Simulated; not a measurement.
# The cost of calculations on B12Si

B12Si has 13 atoms, and is taken here as neutral and with spin multiplicity 1. A run at the PBE0-D4/def2-TZVP level (409 basis functions) took 19 s, on 4 threads of an Arm Neoverse V1, building on an earlier run. Every run below took under a minute.

Neighbour distances: B–Si 1.94 to 2.02 Å, B–B 1.51 to 1.92 Å. Single points, run with an electronic-structure code. Settings: def2-TZVP (409 functions); no search from other starts; started from an earlier run. Each one ran with 4 threads of an Arm Neoverse V1.
- PBE-D4 (also forces): 13 s; energy −586.92320 hartree, HOMO–LUMO gap 0.72 eV, dipole 1.98 D
- r²SCAN-D4: 20 s; energy −587.28932 hartree, HOMO–LUMO gap 0.79 eV
- PBE0-D4: 19 s; energy −586.96280 hartree, HOMO–LUMO gap 1.83 eV

No ratio to PBE-D4 is drawn for r²SCAN-D4 or PBE0-D4, since the runs differ in settings.

The PBE0-D4 run was launched with `dft run in.yaml --threads 4 --pin off --events-out ev --progress --plain --max-ram 6963MiB`.

Each time is the wall time of a single run on a shared host, where other jobs can slow it. The times of the program are those of a development build of December 2026. Results belong to these settings; their convergence is not shown here.
